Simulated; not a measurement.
How long does r²SCAN take for C8H9F5O2?

C8H9F5O2 (SMILES O=C(F)C1(C(O)(F)F)CCC(F)(F)CC1) has 24 atoms, and is taken here as neutral and with spin multiplicity 1. A run at the r²SCAN-D4/def2-SVP level (255 basis functions) took 1.7 s, on 8 threads of an Intel Xeon 6975P-C (Granite Rapids).

Neighbour distances include: C–F 1.35 to 1.37 Å, C–O 1.18 to 1.33 Å, C–C 1.52 to 1.54 Å, O–H 0.97 Å. Single points, run with an electronic-structure code. Hardware for each run: 8 threads of an Intel Xeon 6975P-C (Granite Rapids).

Method     Basis                     Energy (hartree)  HOMO–LUMO gap (eV)  Wall time  Notes
r²SCAN-D4  def2-SVP (255 functions)  −958.81791        5.98                1.7 s      no search from other starts
HF         STO-3G (84 functions)     −942.41876        –                   0.42 s

No ratio is drawn from the two times, since the runs differ in settings.

The r²SCAN-D4/def2-SVP run was launched with:
    dft run input.yaml --threads 8 --pin off --max-ram 13920MiB --events-out events.jsonl --progress --plain --runs-dir runs

Times are wall-clock times, each measured once on a shared host, where other jobs can slow it. The program was a development build of December 2026, and later builds may differ in speed. Unless noted, its times include a search for a lower state from other starts. Results belong to these settings; their convergence is not shown here.
